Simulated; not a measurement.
What r²SCAN and CCSD(T) cost for C4H11FOSi

C4H11FOSi (SMILES CCO[Si](C)(C)F) has 18 atoms, and is taken here as neutral and with spin multiplicity 1. A run at the CCSD(T)/def2-SVP level (157 basis functions) took 53 s, on 4 threads of an Arm Neoverse V1. Every run below took under a minute.

Neighbour distances include: Si–F 1.64 Å, Si–O 1.66 Å, Si–C 1.85 to 1.86 Å, C–O 1.42 Å. Single points, computed with an electronic-structure code. Hardware for each run: 4 threads of an Arm Neoverse V1.

Method   Basis                       Energy (hartree)  Correlation energy (hartree)  HOMO–LUMO gap (eV)  Dipole (D)  Wall time  Notes
PBE0     def2-SVPD (238 functions)   −622.92923        –                             8.62                1.72        8.4 s      also forces
MP2      def2-TZVPP (382 functions)  −622.72121        −1.31067                      –                   –           11 s       11 frozen orbitals
CCSD(T)  def2-SVP (157 functions)    −622.04400        −1.13996                      –                   –           53 s       11 frozen orbitals

No ratio to PBE0/def2-SVPD is drawn for MP2/def2-TZVPP or CCSD(T)/def2-SVP, since the runs differ in settings.

Another geometry was used too. Neighbour distances include: Si–F 1.61 Å, Si–O 1.62 Å, Si–C 1.90 Å, C–O 1.40 Å. Single point, computed with an electronic-structure code. Settings: def2-SVP (157 functions); no search from other starts. r²SCAN-D4 took 2.0 s on 4 threads of an Arm Neoverse V1. Result: energy −623.18243 hartree.

The CCSD(T)/def2-SVP run was launched with:
    dft run input.yaml --threads 4 --pin off --max-ram 7830MiB --events-out events.jsonl --progress --plain --runs-dir runs

Times are wall-clock times, each measured once on a shared host, where other jobs can slow it. The times of the program are those of a development build of December 2026. Unless noted, its times include a search for a lower state from other starts. The results hold for the settings shown, and need not be converged.
